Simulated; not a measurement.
# WSi at 12 levels of theory: results, times and hardware

WSi has 2 atoms, and is taken here as neutral and with spin multiplicity 7, which need not be its ground state. A run at the B2PLYP/def2-QZVPP level (151 basis functions) finished in 7.5 s, on one NVIDIA H100 GPU and 2 threads of an AMD EPYC 7R13 (Zen 3). Every run below took under five minutes.

Neighbour distances: W–Si 2.33 Å. Single points, run with an electronic-structure code. Settings: core potential.

| Method | Basis | Energy (hartree) | Correlation energy (hartree) | Wall time | Hardware | Notes |
| --- | --- | --- | --- | --- | --- | --- |
| BLYP | def2-QZVPP (151 functions) | −356.37504 | – | 5.5 s | 1 × NVIDIA H100 + 2 threads, AMD EPYC 7R13 (Zen 3) | unrestricted |
| PBE | def2-QZVPP (151 functions) | −356.28422 | – | 13 s | 1 × NVIDIA H100 + 2 threads, AMD EPYC 7R13 (Zen 3) | unrestricted |
| B97M-V | def2-QZVPP (151 functions) | −356.31325 | – | 14 s | 1 × NVIDIA H100 + 2 threads, AMD EPYC 7R13 (Zen 3) | unrestricted |
| r²SCAN | def2-QZVPP (151 functions) | −356.40556 | – | 7.0 s | 1 × NVIDIA H100 + 2 threads, AMD EPYC 7R13 (Zen 3) | unrestricted |
| HF | def2-QZVPP (151 functions) | −355.22699 | – | 50 s | 1 thread, AMD EPYC 7R13 (Zen 3) | unrestricted |
| B3LYP | def2-QZVPP (151 functions) | −356.42549 | – | 3.7 s | 1 × NVIDIA H100 + 2 threads, AMD EPYC 7R13 (Zen 3) | unrestricted |
| PBE0 | def2-QZVPP (151 functions) | −356.26286 | – | 6.0 s | 1 × NVIDIA H100 + 2 threads, AMD EPYC 7R13 (Zen 3) | unrestricted |
| ωB97M-V | def2-QZVPP (151 functions) | −356.27375 | – | 7.0 s | 1 × NVIDIA H100 + 2 threads, AMD EPYC 7R13 (Zen 3) | unrestricted |
| B2PLYP | def2-QZVPP (151 functions) | −356.06876 | – | 7.5 s | 1 × NVIDIA H100 + 2 threads, AMD EPYC 7R13 (Zen 3) | 9 frozen orbitals; unrestricted |
| RPA@PBE | def2-SVP (50 functions) | −355.37505 | −0.29877 | 40 s | 1 thread, Intel Xeon at 2.5 GHz | 9 frozen orbitals; unrestricted |
| BCCD(T) | def2-SVPD (59 functions) | −355.28663 | −0.19379 | 24 s | 1 thread, Intel Xeon at 2.5 GHz | 9 frozen orbitals; restricted open-shell; no search from other starts; also forces |
| CCSDT(Q) | def2-SVP (50 functions) | −355.27586 | −0.18899 | 3.5 min | 1 thread, Intel Xeon at 2.5 GHz | 9 frozen orbitals; restricted open-shell |

No ratio to PBE/def2-QZVPP is drawn for the higher levels, because of different hardware or settings or searches for a lower state. ⟨S²⟩ of the unrestricted determinant reaches 12.59, against 12.00 for a pure spin state. The T1 diagnostic reaches 0.047, so coupled cluster is less dependable here than usual. A busy host probably lengthened the run of CCSDT(Q)/def2-SVP.

The B2PLYP/def2-QZVPP run was launched with `dft run in.yaml --threads 2 --pin off --events-out ev --progress --plain --max-ram 24576MiB --backend cuda --devices 0, --max-vram 18GiB`.

Times are wall-clock times, each measured once on a host shared with other jobs, which makes it rough. Other jobs may have used the GPU too. The program was a development build of December 2026, and later builds may differ in speed. Unless noted, its times include a search for a lower state from other starts. Results belong to these settings; their convergence is not shown here.
